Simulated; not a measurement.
# How long does r²SCAN take for BGePH4F?

BGePH4F (SMILES [BH3-][PH+]=[Ge][F]) has 8 atoms, and is taken here as neutral and with spin multiplicity 2. A run at the r²SCAN-D4/def2-SVP level (98 basis functions) needed 5.7 s, on 2 threads of an Intel Xeon Platinum 8259CL (Cascade Lake). Every run below took under ten seconds.

Neighbour distances include: Ge–P 2.36 Å, Ge–F 1.81 Å, B–P 1.98 Å, P–H 1.41 Å. Single points, run with an electronic-structure code. Settings: unrestricted. Each run used 2 threads of an Intel Xeon Platinum 8259CL (Cascade Lake).

| Method | Basis | Energy (hartree) | Wall time | Notes |
| --- | --- | --- | --- | --- |
| r²SCAN-D4 | def2-SVP (98 functions) | −2544.85862 | 5.7 s | no search from other starts |
| HF | STO-3G (41 functions) | −2513.33256 | 1.2 s |  |

No ratio is drawn from the two times, since the runs differ in settings.

The r²SCAN-D4/def2-SVP run was launched with `dft run input.yaml --threads 2 --pin off --max-ram 4350MiB --events-out events.jsonl --progress --plain --runs-dir runs`.

Times are wall-clock times, each measured once on a shared host, where other jobs can slow it. The times of the program are those of a development build of December 2026. Unless noted, its times include a search for a lower state from other starts. The results hold for the settings shown, and need not be converged.
